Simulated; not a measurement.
How long does CCSD(T) take for C5H3BrOS?

C5H3BrOS (SMILES O=C(Br)c1cccs1) has 11 atoms, and is taken here as neutral and with spin multiplicity 1. A run at the CCSD(T)/def2-SVP level (149 basis functions) needed 75 s, on 4 threads of an Arm Neoverse N1. Every run below took under five minutes.

Neighbour distances include: C–Br 1.97 Å, C–S 1.71 to 1.73 Å, C–O 1.19 Å, C–C 1.38 to 1.45 Å. Single points, computed with an electronic-structure code. Each run used 4 threads of an Arm Neoverse N1.

Method   Basis                       Energy (hartree)  Correlation energy (hartree)  Wall time  Notes
MP2      def2-TZVPP (318 functions)  −3237.45653       −1.46452                      20 s       20 frozen orbitals
CCSD(T)  def2-SVP (149 functions)    −3236.50057       −1.27046                      75 s       20 frozen orbitals

No ratio is drawn from the two times, since the runs differ in settings.

Another geometry was used too. Neighbour distances include: C–Br 1.99 Å, C–S 1.71 to 1.74 Å, C–O 1.19 Å, C–C 1.37 to 1.43 Å. Single point, computed with an electronic-structure code. Settings: def2-SVP (149 functions); no search from other starts. r²SCAN-D4 took 3.3 s on 4 threads of an Arm Neoverse N1. Result: energy −3239.09989 hartree.

The CCSD(T)/def2-SVP run was launched with:
    dft run input.yaml --threads 4 --pin off --max-ram 7830MiB --events-out events.jsonl --progress --plain --runs-dir runs

Each time is the wall time of a single run on a shared host, where other jobs can slow it. The times of the program are those of a development build of December 2026. Unless noted, its times include a search for a lower state from other starts. The results hold for the settings shown, and need not be converged.
